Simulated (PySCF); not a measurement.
# The cost of calculations on CH11AsSi3

CH11AsSi3 (SMILES C[SiH2][As]([SiH3])[SiH3]) has 16 atoms, and is taken here as neutral and with spin multiplicity 1. A TDDFT calculation at the PBE0/def2-SVPD level (218 basis functions) needed 35 s in PySCF, on 1 thread of an Arm Neoverse V1. Every run below took under five minutes.

Neighbour distances: Si–As 2.32 to 2.33 Å, Si–C 1.90 Å, Si–H 1.47 to 1.48 Å, C–H 1.09 Å. TDDFT calculations with polarisability, computed with PySCF 2.14.0 (with in-house routines). Settings: density fitting. Each run used 1 thread of an Arm Neoverse V1.
- LDA (ANO-RCC-VDZP, 150 functions; 1 singlet; also fields on a grid): 79 s; lowest singlet excitation 5.20 eV, HOMO–LUMO gap 5.07 eV
- PBE0 (def2-SVPD, 218 functions; 6 singlets and 2 triplets): 35 s; lowest singlet excitation 5.74 eV, HOMO–LUMO gap 6.93 eV

No cost ratio is given, since the runs differ in settings.

Times are wall-clock times, each measured once on a host shared with other jobs, which makes it rough. The results hold for the settings shown, and need not be converged.
